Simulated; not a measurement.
# WH6BrCl at 2 levels of theory: results, times and hardware

WH6BrCl has 9 atoms, and is taken here as neutral and with spin multiplicity 1. A geometry optimisation at the B3LYP-D4/def2-SVP level (112 basis functions) took 46 s, on 2 threads of an Intel Xeon Platinum 8488C (Sapphire Rapids). Every run below took under a minute.

Neighbour distances at the start: W–Cl 2.38 Å, W–H 1.66 to 1.70 Å, Br–H 1.50 Å. No bond of normal length joins WH5Cl and HBr, which come within 2.57 Å. Geometry optimisation, computed with an electronic-structure code. Settings: def2-SVP (112 functions); core potential. B3LYP-D4 took 46 s on 2 threads of an Intel Xeon Platinum 8488C (Sapphire Rapids). Result: energy −3104.61294 hartree, dipole 3.71 D.

Neighbour distances at the start: W–Cl 2.37 Å, W–H 1.65 to 1.70 Å, Br–H 1.51 Å. No bond of normal length joins WH5Cl and HBr, which come within 2.57 Å. Geometry optimisation, computed with an electronic-structure code. Settings: def2-SVP (112 functions); core potential. PBE-D4 took 44 s on 2 threads of an Arm Neoverse V1. Result: energy −3103.99252 hartree, dipole 3.79 D.

The B3LYP-D4 run was launched with `dft run input.yaml --threads 2 --pin off --max-ram 3072MiB --backend cpu --events-out ev --progress --plain --runs-dir out`.

Times are wall-clock times, each measured once on a host shared with other jobs, which makes it rough. The times of the program are those of a development build of December 2026. Unless noted, its times include a search for a lower state from other starts. The results hold for the settings shown, and need not be converged.
